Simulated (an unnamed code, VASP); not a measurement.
# Be4Ga4P4Se4: results and run times by method

The system is an interface cell of composition Be4Ga4P4Se4. A run at the HSE06 level (16 atoms, 6×4×2 k mesh) finished in 31 s in the unnamed code, on one NVIDIA H100 GPU and 2 threads of an AMD EPYC 7R13 (Zen 3).

Cell: 16 atoms, edges of 3.661, 5.177 and 15.306 Å, angles of 90°. Single point, run with the unnamed code. Settings: plane waves to 420 eV with PAW (an earlier set); a 6×4×2 k mesh; no spin polarisation. HSE06 took 31 s on one NVIDIA H100 GPU and 2 threads of an AMD EPYC 7R13 (Zen 3). Result: gap 1.62 eV.

The cell is the same as above. Single point with forces and stress, computed with VASP 6.6.1. Settings: plane waves to 520 eV with PAW (Be, Ga_d, P, Se); an 8×6×2 k mesh; no spin polarisation. PBE result: gap 0.93 eV, largest force 0.022 eV/Å.

Each time is the wall time of a single run on a host shared with other jobs, which makes it rough. Other jobs may have used the GPU too. The unnamed code was a development build of December 2026, and later builds may differ in speed. Gaps lie between the cell's highest filled and lowest empty level on the k mesh. Results belong to these settings; their convergence is not shown here.
